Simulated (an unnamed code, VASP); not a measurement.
# Timings for MgO2: PBE and more

The system is a crystal of composition MgO2.

Cell: 3 atoms, space group R-3m, edges of 3.912 Å, angles of 47.6°, 9.96 Å³ per atom. Single points, computed with the unnamed code. Settings: no spin polarisation.

| Method | Basis | k mesh | Gap (eV) | Pressure (GPa) | Largest force (eV/Å) | Correlation energy (eV/atom) | Wall time | Hardware | Notes |
| --- | --- | --- | --- | --- | --- | --- | --- | --- | --- |
| PBE | PAW, 420 eV | 10×10×10 | 2.53 | 5.0 | 0.137 | – | 2.0 s | 2 threads, Arm Neoverse V1 | also forces, stress and bands on a path |
| r²SCAN | PAW, 500 eV | 8×8×8 | 3.16 | 0.0 | 0.001 | – | 3.0 s | 2 threads, Arm Neoverse V1 | also forces and stress |
| HF | PAW, 420 eV | 6×6×6 | 14.95 | −5.5 | 2.152 | – | 45 s | 2 threads, Arm Neoverse V1 | also forces, stress and bands on a path |
| HSE06 | PAW, 420 eV | 6×6×6 | 4.75 | −1.4 | 0.776 | – | 39 s | 2 threads, Arm Neoverse V1 | also forces, stress and bands on a path |
| PBE0 | PAW, 420 eV | 6×6×6 | 5.52 | −1.4 | 0.782 | – | 37 s | 2 threads, Arm Neoverse V1 | also forces, stress, bands on a path and fields on a grid |
| RPA@PBE | norm-conserving potentials, 1240 eV | 6×6×6 | – | – | – | −10.955 | 10 min | 1 × NVIDIA H100 + 4 threads, AMD EPYC 7R13 (Zen 3) | response to 281 eV, extrapolated; also fields on a grid |
| G₀W₀@LDA | PAW, 420 eV | 6×6×6 | 5.35 | – | – | – | 3.6 min | 2 threads, Arm Neoverse N1 | 112 empty bands; screening to 140 eV; contour deformation |
| G₀W₀@PBE | PAW, 420 eV | 6×6×6 | 5.57 | – | – | – | 9.4 min | 2 threads, Arm Neoverse V1 | 221 empty bands; screening to 220 eV; contour deformation |
| G₀W₀@r²SCAN | PAW, 500 eV | 6×6×6 | 6.13 | – | – | – | 13 min | 2 threads, Arm Neoverse N1 | 206 empty bands; screening to 210 eV; contour deformation |

No ratio to PBE is drawn for the higher levels, since the runs differ in hardware or settings. The 5.35 eV of G₀W₀@LDA is a quasiparticle gap; its starting point has 2.39 eV.

Another cell: 3 atoms, space group R-3m, edges of 3.955 Å, angles of 47.9°, 10.39 Å³ per atom. Single points, computed with VASP 6.6.1. Settings: no spin polarisation.

| Method | Basis | k mesh | Gap (eV) | Lowest direct exciton (eV) | Pressure (GPa) | Largest force (eV/Å) | Notes |
| --- | --- | --- | --- | --- | --- | --- | --- |
| LDA | PAW (Mg, O), 520 eV | 6×6×6 | 2.16 | – | −10.8 | 0.194 | also forces and stress |
| r²SCAN | PAW (Mg, O), 520 eV | 6×6×6 | 2.92 | – | −5.8 | 0.050 | also forces and stress |
| HSE06 | PAW (Mg, O), 520 eV | 6×6×6 | 4.48 | – | −6.7 | 0.800 | also forces, stress and fields on a grid |
| G₀W₀@PBE | PAW (Mg_GW, O_GW), 450 eV | 6×6×6 | 5.26 | – | – | – | 100 bands; screening to 120 eV; PRECFOCK = Fast |
| evGW@PBE | PAW (Mg_GW, O_GW), 500 eV | 4×4×4 | 6.91 | – | – | – | 83 bands; screening to 150 eV; 4 iterations; PRECFOCK = Fast |
| evGW₀@LDA | PAW (Mg_GW, O_GW), 500 eV | 4×4×4 | 5.79 | – | – | – | 77 bands; screening to 100 eV; 4 iterations; PRECFOCK = Fast |
| G₀W₀+BSE@PBE | PAW (Mg_GW, O_GW), 500 eV | 5×5×5 | 5.48 | 3.80 | – | – | 77 bands; screening to 100 eV; BSE over 3 filled and 4 empty bands; PRECFOCK = Fast in GW |

From LDA to HSE06 the gap goes from 2.16 to 4.48 eV. The 5.26 eV of G₀W₀@PBE is a quasiparticle gap; its starting point has 2.30 eV. The exciton of G₀W₀+BSE@PBE is to be compared with that run's direct quasiparticle gap of 5.48 eV.

The starting cell is the same as just above. Relaxations of cell and atoms, computed with the unnamed code. Settings: no spin polarisation.

| Method | Basis | k mesh | Relaxed volume (Å³/atom) | Gap (eV) | Wall time | Hardware | Notes |
| --- | --- | --- | --- | --- | --- | --- | --- |
| PBE | PAW, 420 eV | 10×10×10 | 10.34 | 2.38 | 9.6 s | 2 threads, Intel Xeon Platinum 8375C (Ice Lake) |  |
| r²SCAN | PAW, 500 eV | 10×10×10 | 9.96 | 3.16 | 22 s | 2 threads, Intel Xeon Platinum 8375C (Ice Lake) |  |
| HSE06 | PAW, 420 eV | 6×6×6 | 9.93 | 4.99 | 77 s | 1 × NVIDIA H100 + 2 threads, AMD EPYC 7R13 (Zen 3) |  |
| PBE0 | PAW, 420 eV | 6×6×6 | 9.93 | 5.77 | 2.1 min | 1 × NVIDIA H100 + 2 threads, AMD EPYC 7R13 (Zen 3) | also fields on a grid |

No ratio to PBE is drawn for r²SCAN, HSE06 or PBE0, since the runs differ in hardware or settings.

Each step of the G₀W₀+BSE@PBE run was launched with `mpirun -np 1 vasp_std > vasp.out`.

Times are wall-clock times, each measured once on a shared host, where other jobs can slow it. Other jobs may have used the GPU too. The unnamed code was a development build of December 2026, and later builds may differ in speed. Gaps are read on the k mesh, which can miss the band edges. The results hold for the settings shown, and need not be converged.
